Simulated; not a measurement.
# Timings for SnO3: PBE and r²SCAN

The system is a periodic cell of composition SnO3. A run at the r²SCAN level (8 atoms, 8×8×4 k mesh) took 51 s, on 1 thread of an Intel Xeon 6975P-C (Granite Rapids), building on an earlier run. Every run below took under a minute.

Cell: 8 atoms, space group P-1, edges of 3.440, 4.095 and 8.214 Å, angles of 77.8°, 89.2° and 87.3°, 14.12 Å³ per atom. Single points, computed with an electronic-structure code. Settings: no spin polarisation. Each run used 1 thread of an Intel Xeon 6975P-C (Granite Rapids).
- PBE (plane waves to 420 eV with PAW; 4×4×2 mesh; also forces and stress): 3.0 s; gap 0.64 eV, pressure 0.0 GPa, largest force 0.011 eV/Å
- r²SCAN (plane waves to 500 eV with PAW; 8×8×4 mesh; started from an earlier run; also bands on a path): 51 s; gap 1.07 eV

No ratio is drawn from the two times, since the runs differ in settings.

The r²SCAN run was launched with `dft run input.yaml --threads 1 --pin off --max-ram 2560MiB --backend cpu --events-out ev --progress --plain --runs-dir out`.

Times are wall-clock times, each measured once on a host shared with other jobs, which makes it rough. The times of the program are those of a development build of December 2026. Gaps are read on the k mesh, which can miss the band edges. The results hold for the settings shown, and need not be converged.
